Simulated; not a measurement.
# B2Br2F4: results and run times by method

B2Br2F4 (SMILES F[B-]1(F)[Br+][B-](F)(F)[Br+]1) has 8 atoms, and is taken here as neutral and with spin multiplicity 3, which need not be its ground state. A run at the PBE0/def2-SVPD level (214 basis functions) needed 81 s, on 2 threads of an Arm Neoverse V2. Every run below took under five minutes.

Neighbour distances: B–Br 2.14 Å, B–F 1.32 Å. Single point, run with an electronic-structure code. Settings: def2-SVPD (214 functions); unrestricted. PBE0 took 81 s on 2 threads of an Arm Neoverse V2. Result: energy −5595.48002 hartree.

Another geometry was used too. Neighbour distances: B–Br 2.15 to 2.16 Å, B–F 1.31 Å. Single point, computed with an electronic-structure code. Settings: def2-SVP (148 functions); unrestricted; no search from other starts. r²SCAN-D4 took 13 s on 2 threads of an Arm Neoverse V2. Result: energy −5596.28340 hartree.

The PBE0/def2-SVPD run was launched with `dft run input.yaml --threads 2 --pin off --max-ram 6090MiB --events-out events.jsonl --progress --plain --runs-dir runs`.

Each time is the wall time of a single run on a host shared with other jobs, which makes it rough. The times of the program are those of a development build of December 2026. Unless noted, its times include a search for a lower state from other starts. Results belong to these settings; their convergence is not shown here.
